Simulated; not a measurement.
What PBE and CCSD(T) cost for B3H4Cl

B3H4Cl has 8 atoms, and is taken here as neutral and with spin multiplicity 1. A run at the CCSD(T)/def2-TZVPP level (191 basis functions) finished in 52 s, on 2 threads of an Arm Neoverse V1.

Neighbour distances: B–B 1.47 to 1.72 Å, Cl–H 1.30 Å, B–H 1.18 to 1.42 Å. No bond of normal length joins B3H3 and HCl, which come within 2.29 Å. Single points, computed with an electronic-structure code. Settings: def2-TZVPP (191 functions). Each run used 2 threads of an Arm Neoverse V1.

Method     Energy (hartree)  Correlation energy (hartree)  HOMO–LUMO gap (eV)  Wall time  Notes
PBE-D4     −536.76059        –                             –                   2.4 s
r²SCAN-D4  −536.99033        –                             –                   5.5 s
B3LYP-D4   −537.11302        –                             –                   3.6 s
PBE0-D4    −536.81358        –                             4.85                3.9 s
ωB97M-V    −537.00077        –                             –                   11 s
CCSD(T)    −536.37374        −0.59692                      –                   52 s       8 frozen orbitals

With matching settings and hardware, r²SCAN-D4 took about 2.3 times as long as PBE-D4, ωB97M-V about 4.4 times and CCSD(T) about 22 times.

The CCSD(T) run was launched with:
    dft run in.yaml --threads 2 --pin off --events-out ev --progress --plain --max-ram 4352MiB

Times are wall-clock times, each measured once on a shared host, where other jobs can slow it. The program was a development build of December 2026, and later builds may differ in speed. Unless noted, its times include a search for a lower state from other starts. Results belong to these settings; their convergence is not shown here.
